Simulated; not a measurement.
# Timings for C3H8BNO: LDA, CCSD(T) and more

C3H8BNO has 14 atoms, and is taken here as neutral and with spin multiplicity 1. A run at the CCSD(T)/def2-TZVPP level (298 basis functions) finished in 17 min, on 4 threads of an Arm Neoverse V2.

Neighbour distances include: C–O 1.38 to 1.47 Å, C–N 1.48 Å, B–N 1.74 Å, C–C 1.46 Å. Single points, computed with an electronic-structure code. Hardware for each run: 4 threads of an Arm Neoverse V2.

| Method | Basis | Energy (hartree) | Correlation energy (hartree) | HOMO–LUMO gap (eV) | Dipole (D) | Wall time | Notes |
| --- | --- | --- | --- | --- | --- | --- | --- |
| LDA | def2-TZVPP (298 functions) | −271.65042 | – | 5.49 | – | 1.6 s |  |
| revPBE-D4 | def2-TZVPP (298 functions) | −273.97336 | – | 5.46 | – | 2.8 s |  |
| B97M-V | def2-TZVPP (298 functions) | −274.00386 | – | 6.08 | – | 12 s |  |
| r²SCAN-D4 | def2-TZVPP (298 functions) | −273.86590 | – | 6.49 | 3.88 | 6.5 s | also forces |
| HSE06-D4 | def2-TZVPP (298 functions) | −273.69239 | – | 6.96 | – | 4.2 s |  |
| LC-ωPBE | def2-TZVPP (298 functions) | −273.85223 | – | 12.56 | – | 3.4 s |  |
| PBE0-D4 | def2-TZVPP (298 functions) | −273.70827 | – | 7.73 | – | 3.9 s |  |
| B2PLYP | def2-TZVPP (298 functions) | −273.78740 | – | – | – | 8.5 s | 6 frozen orbitals |
| MP2 | def2-QZVPP (582 functions) | −273.45510 | −1.13978 | – | – | 42 s | 6 frozen orbitals |
| RPA@PBE | def2-TZVPP (298 functions) | −273.96442 | −1.72254 | – | – | 8.5 s | 6 frozen orbitals |
| CCSD(T) | def2-TZVPP (298 functions) | −273.45638 | −1.15344 | – | – | 17 min | 6 frozen orbitals |

On like hardware and at like settings, B2PLYP/def2-TZVPP took about 5.2 times as long as LDA/def2-TZVPP, RPA@PBE/def2-TZVPP about 5.2 times and CCSD(T)/def2-TZVPP about 610 times. No ratio to LDA/def2-TZVPP is drawn for r²SCAN-D4/def2-TZVPP or MP2/def2-QZVPP, since the runs differ in settings.

The CCSD(T)/def2-TZVPP run was launched with `dft run in.yaml --threads 4 --pin off --events-out ev --progress --plain --max-ram 10444MiB`.

Each time is the wall time of a single run on a host shared with other jobs, which makes it rough. The program was a development build of December 2026, and later builds may differ in speed. Unless noted, its times include a search for a lower state from other starts. Results belong to these settings; their convergence is not shown here.
